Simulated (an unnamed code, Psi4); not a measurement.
InH5S: results and run times by method

InH5S has 7 atoms, and is taken here with a charge of +1 and with spin multiplicity 2. A run at the CCSD(T)/def2-TZVPP level (162 basis functions) needed 31 s in the unnamed code, on 4 threads of an AMD EPYC 9R45 (Zen 5).

Neighbour distances: In–S 2.85 Å, In–H 1.73 Å, S–H 1.34 Å. Single points, computed with the unnamed code. Settings: unrestricted; core potential. Hardware for each run: 4 threads of an AMD EPYC 9R45 (Zen 5).

Method     Basis                       Energy (hartree)  Correlation energy (hartree)  Wall time  Notes
PBE-D4     def2-TZVPP (162 functions)  −590.77808        –                             4.5 s
r²SCAN-D4  def2-TZVPP (162 functions)  −590.99538        –                             8.0 s
B3LYP-D4   def2-TZVPP (162 functions)  −591.04916        –                             6.0 s
PBE0-D4    def2-TZVPP (162 functions)  −590.80738        –                             4.2 s
ωB97M-V    def2-TZVPP (162 functions)  −590.84601        –                             13 s
B2PLYP     def2-TZVPP (162 functions)  −590.59595        –                             8.0 s      9 frozen orbitals
MP2        def2-QZVPP (302 functions)  −589.98391        −0.68156                      19 s       9 frozen orbitals
CCSD(T)    def2-TZVPP (162 functions)  −589.81882        −0.53025                      31 s       9 frozen orbitals

No ratio to PBE-D4/def2-TZVPP is drawn for the higher levels, because of different settings or searches for a lower state.

Another geometry was used too. Neighbour distances: In–S 2.71 Å, In–H 1.69 to 1.70 Å, S–H 1.33 Å. Single points, computed with Psi4 1.11. Settings: def2-SVPD (99 functions); unrestricted; core potential. Hardware for each run: 1 thread of an Intel Xeon Platinum 8375C (Ice Lake).

Method      Energy (hartree)  Correlation energy (hartree)  Notes
ωB97X-V     −590.71323        –
DSD-PBEP86  −590.00844        –                             9 frozen orbitals; density fitting for correlation
MP3         −589.42674        −0.28524                      9 frozen orbitals

No ratio to ωB97X-V is drawn for DSD-PBEP86 or MP3, since the runs differ in settings. A busy host probably lengthened the run of MP3.

The CCSD(T)/def2-TZVPP run was launched with:
    dft run in.yaml --threads 4 --pin off --events-out ev --progress --plain --max-ram 10444MiB

Times are wall-clock times, each measured once on a shared host, where other jobs can slow it. The unnamed code was a development build of December 2026, and later builds may differ in speed. Unless noted, its times include a search for a lower state from other starts. Results belong to these settings; their convergence is not shown here.
